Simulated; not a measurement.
# What LDA and B3LYP cost for C4H8O2Si

C4H8O2Si (SMILES C[SiH2]COC=C=O) has 15 atoms, and is taken here as neutral and with spin multiplicity 1. A geometry optimisation at the B3LYP-D4/STO-3G level (47 basis functions) finished in 21 s, on 1 thread of an Intel Xeon 6975P-C (Granite Rapids). Every run below took under a minute.

Neighbour distances at the start include: Si–C 1.85 to 1.90 Å, C–O 1.17 to 1.40 Å, C–C 1.31 Å, Si–H 1.50 Å. Geometry optimisations, computed with an electronic-structure code. Settings: STO-3G (47 functions).
- LDA: 23 s on 1 thread of an Arm Neoverse V1; energy −586.03856 hartree, dipole 1.08 D
- B3LYP-D4: 21 s on 1 thread of an Intel Xeon 6975P-C (Granite Rapids); energy −589.81397 hartree, dipole 0.95 D

No ratio is drawn from the two times, since the runs differ in hardware and settings.

The B3LYP-D4 run was launched with `dft run input.yaml --threads 1 --pin off --max-ram 2048MiB --backend cpu --events-out ev --progress --plain --runs-dir out`.

Each time is the wall time of a single run on a host shared with other jobs, which makes it rough. The times of the program are those of a development build of December 2026. Unless noted, its times include a search for a lower state from other starts. The results hold for the settings shown, and need not be converged.
